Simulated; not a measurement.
# Timings for GaO3: PBE, PBE0 and more

GaO3 has 4 atoms, and is taken here with a charge of +1 and with spin multiplicity 3, which need not be its ground state. A run at the PBE0-D4/def2-TZVP level (141 basis functions) took 4.7 s, on 4 threads of an Arm Neoverse V2. Every run below took under ten seconds.

Neighbour distances: Ga–O 1.65 to 1.93 Å, O–O 1.37 Å. Single points, computed with an electronic-structure code. Settings: def2-TZVP (141 functions); unrestricted; no search from other starts. Each run used 4 threads of an Arm Neoverse V2.

| Method | Energy (hartree) | Wall time | Notes |
| --- | --- | --- | --- |
| PBE-D4 | −2149.60631 | 1.9 s | started from an earlier run |
| r²SCAN-D4 | −2149.99318 | 8.0 s | started from an earlier run |
| PBE0-D4 | −2149.60994 | 4.7 s |  |

No ratio to PBE-D4 is drawn for r²SCAN-D4 or PBE0-D4, because of different settings or a start from an earlier run.

The PBE0-D4 run was launched with `dft run in.yaml --threads 4 --pin off --events-out ev --progress --plain --max-ram 3916MiB`.

Times are wall-clock times, each measured once on a host shared with other jobs, which makes it rough. The program was a development build of December 2026, and later builds may differ in speed. Results belong to these settings; their convergence is not shown here.
